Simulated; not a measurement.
# The cost of calculations on MgZnH2

MgZnH2 has 4 atoms, and is taken here as neutral and with spin multiplicity 1. A run at the CCSD(T)/def2-TZVPP level (124 basis functions) needed 15 s, on 2 threads of an Arm Neoverse V1. Every run below took under a minute.

Neighbour distances: Mg–Zn 3.24 Å, Zn–H 1.55 Å. Single points, computed with an electronic-structure code. Settings: def2-TZVPP (124 functions). Each run used 2 threads of an Arm Neoverse V1.
- PBE-D4: 1.2 s; energy −1980.24175 hartree
- r²SCAN-D4: 2.8 s; energy −1980.58551 hartree
- B3LYP-D4: 1.7 s; energy −1980.71960 hartree
- PBE0-D4: 1.6 s; energy −1980.27705 hartree, HOMO–LUMO gap 4.18 eV
- ωB97M-V: 6.5 s; energy −1980.51806 hartree
- CCSD(T) (10 frozen orbitals): 15 s; energy −1979.24509 hartree, correlation energy −0.71369 hartree

At the same numerical settings on the same kind of machine, r²SCAN-D4 took about 2.4 times as long as PBE-D4, ωB97M-V about 5.6 times and CCSD(T) about 13 times.

The CCSD(T) run was launched with `dft run in.yaml --threads 2 --pin off --events-out ev --progress --plain --max-ram 4352MiB`.

Each time is the wall time of a single run on a shared host, where other jobs can slow it. The program was a development build of December 2026, and later builds may differ in speed. Unless noted, its times include a search for a lower state from other starts. The results hold for the settings shown, and need not be converged.
